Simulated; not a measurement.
AlH2I at 14 levels of theory: results, times and hardware

AlH2I has 4 atoms, and is taken here with a charge of −1 and with spin multiplicity 2. A run at the full CI/STO-3G level (38 basis functions) took 3.6 s, on 1 thread of an Arm Neoverse V1. Every run below took under a minute.

Neighbour distances: Al–I 2.51 Å, Al–H 1.54 Å. Single points, run with an electronic-structure code. Settings: STO-3G (38 functions); unrestricted. Each one ran with 1 thread of an Arm Neoverse V1.

Method    Energy (hartree)  Correlation energy (hartree)  Wall time  Notes
PBE       −7092.58290       –                             3.3 s
SVWN5     −7086.14190       –                             1.9 s
r²SCAN    −7093.53312       –                             11 s
HF        −7090.67945       –                             0.87 s
B3LYP     −7093.38447       –                             3.6 s
HSE06     −7093.00024       –                             4.2 s
PBE0      −7092.98114       –                             3.9 s
B2PLYP    −7092.72033       –                             4.2 s      23 frozen orbitals
MP2       −7090.70547       −0.02602                      0.89 s     23 frozen orbitals
RPA@PBE   −7090.74565       −0.07559                      4.5 s      23 frozen orbitals
CCSD(T)   −7090.72026       −0.04082                      1.1 s      23 frozen orbitals
CCSDT     −7090.72036       −0.04092                      1.9 s      23 frozen orbitals
CCSDT(Q)  −7090.72035       −0.04090                      2.6 s      23 frozen orbitals
full CI   −7090.72033       –                             3.6 s      23 frozen orbitals

No ratio to PBE is drawn for the higher levels, because of different settings or searches for a lower state.

The full CI run was launched with:
    dft run molecule.yaml --threads 1 --pin off --max-ram 2610MiB --events-out events.jsonl --progress --plain --runs-dir runs

Times are wall-clock times, each measured once on a shared host, where other jobs can slow it. The program was a development build of December 2026, and later builds may differ in speed. Unless noted, its times include a search for a lower state from other starts. Results belong to these settings; their convergence is not shown here.
